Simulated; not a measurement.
Timings for C5H5BBrN: r²SCAN, CCSD(T) and more

C5H5BBrN (SMILES Bc1cccnc1Br) has 13 atoms, and is taken here as neutral and with spin multiplicity 1. A run at the CCSD(T)/def2-SVP level (155 basis functions) needed 2.4 min, on 2 threads of an Intel Xeon at 2.5 GHz (Skylake/Cascade Lake). Every run below took under five minutes.

Neighbour distances include: C–Br 1.92 Å, C–N 1.32 to 1.34 Å, C–C 1.40 to 1.43 Å, B–C 1.55 Å. Single points, run with an electronic-structure code. Hardware for each run: 2 threads of an Intel Xeon at 2.5 GHz (Skylake/Cascade Lake).

Method   Basis                       Energy (hartree)  Correlation energy (hartree)  Wall time  Notes
MP2      def2-TZVPP (335 functions)  −2845.22032       −1.34946                      50 s       16 frozen orbitals
CCSD(T)  def2-SVP (155 functions)    −2844.45693       −1.20037                      2.4 min    16 frozen orbitals

No ratio is drawn from the two times, since the runs differ in settings.

Another geometry was used too. Neighbour distances include: C–Br 1.90 Å, C–N 1.31 to 1.32 Å, C–C 1.38 to 1.41 Å, B–C 1.55 Å. Single point, computed with an electronic-structure code. Settings: def2-SVP (155 functions); no search from other starts. r²SCAN-D4 took 6.9 s on 2 threads of an Intel Xeon at 2.5 GHz (Skylake/Cascade Lake). Result: energy −2846.59080 hartree, HOMO–LUMO gap 3.33 eV.

The CCSD(T)/def2-SVP run was launched with:
    dft run input.yaml --threads 2 --pin off --max-ram 5220MiB --events-out events.jsonl --progress --plain --runs-dir runs

Each time is the wall time of a single run on a host shared with other jobs, which makes it rough. The times of the program are those of a development build of December 2026. Unless noted, its times include a search for a lower state from other starts. Results belong to these settings; their convergence is not shown here.
